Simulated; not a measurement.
# LiSiOBr at 2 levels of theory: results, times and hardware

LiSiOBr (SMILES Br[Si+]1[Li-][O]1) has 4 atoms, and is taken here as neutral and with spin multiplicity 1. A run at the r²SCAN-D4/def2-SVP level (73 basis functions) took 2.6 s, on 2 threads of an Intel Xeon at 2.5 GHz (Skylake/Cascade Lake). Every run below took under ten seconds.

Neighbour distances: Si–Br 2.32 Å, Si–O 1.56 Å, Li–Si 2.58 Å, Li–O 1.64 Å. Single points, computed with an electronic-structure code. Each run used 2 threads of an Intel Xeon at 2.5 GHz (Skylake/Cascade Lake).
- r²SCAN-D4 (def2-SVP, 73 functions; no search from other starts): 2.6 s; energy −2945.95879 hartree
- HF (STO-3G, 37 functions): 0.71 s; energy −2911.52189 hartree

No cost ratio is given, since the runs differ in settings.

The r²SCAN-D4/def2-SVP run was launched with `dft run input.yaml --threads 2 --pin off --max-ram 4350MiB --events-out events.jsonl --progress --plain --runs-dir runs`.

Each time is the wall time of a single run on a shared host, where other jobs can slow it. The times of the program are those of a development build of December 2026. Unless noted, its times include a search for a lower state from other starts. Results belong to these settings; their convergence is not shown here.
